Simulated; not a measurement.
# C2H11BO2Si: results and run times by method

C2H11BO2Si (SMILES CC[OH+][BH2-]O[SiH3]) has 17 atoms, and is taken here as neutral and with spin multiplicity 1. A run at the r²SCAN-D4/def2-SVP level (143 basis functions) finished in 5.7 s, on 2 threads of an Arm Neoverse N1. Every run below took under ten seconds.

Neighbour distances include: Si–O 1.59 Å, C–O 1.43 Å, B–O 1.39 to 1.76 Å, C–C 1.52 Å. Single points, run with an electronic-structure code. Each one ran with 2 threads of an Arm Neoverse N1.
- r²SCAN-D4 (def2-SVP, 143 functions; no search from other starts): 5.7 s; energy −547.20920 hartree, HOMO–LUMO gap 6.30 eV
- HF (STO-3G, 45 functions): 0.46 s; energy −538.93208 hartree

No cost ratio is given, since the runs differ in settings.

The r²SCAN-D4/def2-SVP run was launched with `dft run input.yaml --threads 2 --pin off --max-ram 6090MiB --events-out events.jsonl --progress --plain --runs-dir runs`.

Times are wall-clock times, each measured once on a shared host, where other jobs can slow it. The times of the program are those of a development build of December 2026. Unless noted, its times include a search for a lower state from other starts. The results hold for the settings shown, and need not be converged.
